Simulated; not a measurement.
# TiH2Se2Cl2: results and run times by method

TiH2Se2Cl2 has 7 atoms, and is taken here with a charge of +1 and with spin multiplicity 2. A run at the PBE0/def2-SVPD level (186 basis functions) took 53 s, on 2 threads of an Arm Neoverse V2. Every run below took under a minute.

Neighbour distances: Ti–Se 2.37 to 2.38 Å, Ti–Cl 2.16 to 2.17 Å, Se–H 1.48 Å. Single point, computed with an electronic-structure code. Settings: def2-SVPD (186 functions); unrestricted. PBE0 took 53 s on 2 threads of an Arm Neoverse V2. Result: energy −6572.00827 hartree.

Another geometry was used too. Neighbour distances: Ti–Se 2.40 Å, Ti–Cl 2.17 Å, Se–H 1.47 Å. Single point with forces, computed with an electronic-structure code. Settings: ANO-RCC-VTZP (241 functions); restricted open-shell. SVWN5 took 44 s on 4 threads of an Arm Neoverse V1. Result: energy −6625.83865 hartree.

The PBE0/def2-SVPD run was launched with `dft run input.yaml --threads 2 --pin off --max-ram 6090MiB --events-out events.jsonl --progress --plain --runs-dir runs`.

Each time is the wall time of a single run on a host shared with other jobs, which makes it rough. The program was a development build of December 2026, and later builds may differ in speed. Unless noted, its times include a search for a lower state from other starts. The results hold for the settings shown, and need not be converged.
